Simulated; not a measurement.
# Timings for In2Sn: PBE, RPA@PBE and more

In2Sn has 3 atoms, and is taken here as neutral and with spin multiplicity 5, which need not be its ground state. A run at the RPA@PBE/def2-TZVP level (150 basis functions) finished in 5.5 s, on 4 threads of an Arm Neoverse V2, building on an earlier run.

Neighbour distances: In–Sn 3.04 Å, In–In 3.20 Å. Single points, computed with an electronic-structure code. Settings: unrestricted; no search from other starts. Each run used 4 threads of an Arm Neoverse V2.

| Method | Basis | Energy (hartree) | Correlation energy (hartree) | Wall time | Notes |
| --- | --- | --- | --- | --- | --- |
| PBE-D4 | def2-TZVP (150 functions) | −594.61801 | – | 2.0 s | core potential; started from an earlier run |
| B97M-V | def2-TZVP (150 functions) | −594.59107 | – | 10 s | core potential; started from an earlier run |
| r²SCAN-D4 | def2-TZVP (150 functions) | −594.82629 | – | 5.5 s | core potential; started from an earlier run |
| HF | STO-3G (81 functions) | −17328.96372 | – | 1.9 s |  |
| B3LYP-D4 | def2-TZVP (150 functions) | −594.81802 | – | 3.6 s | core potential; started from an earlier run |
| HSE06-D4 | def2-TZVP (150 functions) | −594.61302 | – | 4.4 s | core potential; started from an earlier run |
| PBE0-D4 | def2-TZVP (150 functions) | −594.61546 | – | 4.1 s | core potential; started from an earlier run |
| B2PLYP | def2-TZVP (150 functions) | −593.96558 | – | 5.5 s | 12 frozen orbitals; core potential; started from an earlier run |
| MP2 | def2-TZVP (150 functions) | −592.64921 | −0.81884 | 3.0 s | 12 frozen orbitals; core potential; started from an earlier run |
| RPA@PBE | def2-TZVP (150 functions) | −592.89987 | −1.11516 | 5.5 s | 12 frozen orbitals; core potential; started from an earlier run |

No ratio to PBE-D4/def2-TZVP is drawn for the higher levels, because of a start from an earlier run.

The RPA@PBE/def2-TZVP run was launched with `dft run in.yaml --threads 4 --pin off --events-out ev --progress --plain --max-ram 3916MiB`.

Times are wall-clock times, each measured once on a shared host, where other jobs can slow it. The program was a development build of December 2026, and later builds may differ in speed. Results belong to these settings; their convergence is not shown here.
